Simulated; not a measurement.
# What PBE and PBE0 cost for B4H2

B4H2 has 6 atoms, and is taken here as neutral and with spin multiplicity 3, which need not be its ground state. A run at the PBE0-D4/def2-TZVPD level (166 basis functions) finished in 3.6 s, on 4 threads of an Arm Neoverse V2.

Neighbour distances: B–B 1.60 to 1.71 Å, B–H 1.20 Å. Single points, computed with an electronic-structure code. Settings: def2-TZVPD (166 functions); unrestricted; no search from other starts. Each one ran with 4 threads of an Arm Neoverse V2.

| Method | Energy (hartree) | Wall time | Notes |
| --- | --- | --- | --- |
| PBE-D4 | −100.28410 | 1.6 s | started from an earlier run |
| r²SCAN-D4 | −100.38229 | 2.8 s | started from an earlier run |
| PBE0-D4 | −100.30030 | 3.6 s |  |

No ratio to PBE-D4 is drawn for r²SCAN-D4 or PBE0-D4, because of different settings or a start from an earlier run.

The PBE0-D4 run was launched with `dft run in.yaml --threads 4 --pin off --events-out ev --progress --plain --max-ram 3916MiB`.

Times are wall-clock times, each measured once on a host shared with other jobs, which makes it rough. The program was a development build of December 2026, and later builds may differ in speed. Results belong to these settings; their convergence is not shown here.
